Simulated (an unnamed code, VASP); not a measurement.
Li6TeO6: results and run times by method

The system is a crystal of composition Li6TeO6. A run at the HSE06 level (13 atoms, 2×2×2 k mesh) needed 80 s in the unnamed code, on 4 threads of an Intel Xeon Platinum 8259CL (Cascade Lake).

Cell: 13 atoms, space group R-3, edges of 5.110 Å, angles of 101°, 9.61 Å³ per atom. Single points with forces, stress, DOS, Bader charges, populations and fields on a grid, run with the unnamed code. Settings: no spin polarisation. Hardware for each run: 4 threads of an Intel Xeon Platinum 8259CL (Cascade Lake).

Method  Basis                         k mesh  Gap (eV)  Pressure (GPa)  Largest force (eV/Å)  Wall time  Notes
r²SCAN  PAW (an earlier set), 500 eV  4×4×4   3.92      0.0             0.000                 65 s       also bands on a path
HSE06   PAW (an earlier set), 420 eV  2×2×2   5.08      −1.1            0.264                 80 s       also bands on a path
PBE0    PAW (an earlier set), 420 eV  2×2×2   5.84      −1.1            0.262                 62 s

No ratio to r²SCAN is drawn for HSE06 or PBE0, since the runs differ in settings.

Another cell: 13 atoms, space group R-3, edges of 5.128 Å, angles of 101.1°, 9.70 Å³ per atom. Single points with forces and stress, run with VASP 6.6.1. Settings: plane waves to 520 eV with PAW (Li_sv, O, Te); a 5×5×5 k mesh; no spin polarisation. Each run used 1 MPI rank on an AMD EPYC 9R45 (Zen 5).

Method  Gap (eV)  Largest force (eV/Å)  Notes
PBE     3.12      0.022
r²SCAN  3.68      0.507                 also field gradients

From PBE to r²SCAN the gap goes from 3.12 to 3.68 eV.

Starting cell: 13 atoms, space group R-3, edges of 5.128 Å, angles of 101.1°, 9.70 Å³ per atom. Relaxation of cell and atoms, computed with the unnamed code. Settings: plane waves to 500 eV with PAW (an earlier set); a 4×4×4 k mesh; no spin polarisation. r²SCAN took 38 s on 4 threads of an Intel Xeon Platinum 8259CL (Cascade Lake). Result: relaxed volume 9.61 Å³/atom, gap 3.92 eV.

The HSE06 run was launched with:
    dft run input.yaml --threads 4 --pin off --max-ram 10240MiB --backend cpu --events-out ev --progress --plain --runs-dir out

Each time is the wall time of a single run on a host shared with other jobs, which makes it rough. The times of the unnamed code are those of a development build of December 2026. Gaps are read on the k mesh, which can miss the band edges. The results hold for the settings shown, and need not be converged.
